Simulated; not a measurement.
# What PBE and CCSD(T) cost for H2SeS

H2SeS has 4 atoms, and is taken here as neutral and with spin multiplicity 1. A run at the CCSD(T)/def2-TZVPP level (118 basis functions) took 5.5 s, on 2 threads of an Intel Xeon 6975P-C (Granite Rapids).

Neighbour distances: Se–S 2.19 Å, Se–H 1.47 Å, S–H 1.35 Å. Single points, run with an electronic-structure code. Settings: def2-TZVPP (118 functions). Hardware for each run: 2 threads of an Intel Xeon 6975P-C (Granite Rapids).
- PBE-D4: 0.65 s; energy −2800.43450 hartree
- r²SCAN-D4: 1.5 s; energy −2800.92425 hartree
- B3LYP-D4: 0.90 s; energy −2801.02426 hartree
- PBE0-D4: 0.90 s; energy −2800.54258 hartree, HOMO–LUMO gap 5.85 eV
- ωB97M-V: 3.5 s; energy −2800.80084 hartree
- CCSD(T) (14 frozen orbitals): 5.5 s; energy −2799.05429 hartree, correlation energy −0.49947 hartree

With matching settings and hardware, ωB97M-V took about 2.3 times as long as r²SCAN-D4, and CCSD(T) about 3.7 times. No ratio to r²SCAN-D4 is drawn for B3LYP-D4 or PBE0-D4, because of a very short run.

The CCSD(T) run was launched with `dft run in.yaml --threads 2 --pin off --events-out ev --progress --plain --max-ram 4352MiB`.

Each time is the wall time of a single run on a host shared with other jobs, which makes it rough. The program was a development build of December 2026, and later builds may differ in speed. Unless noted, its times include a search for a lower state from other starts. The results hold for the settings shown, and need not be converged.
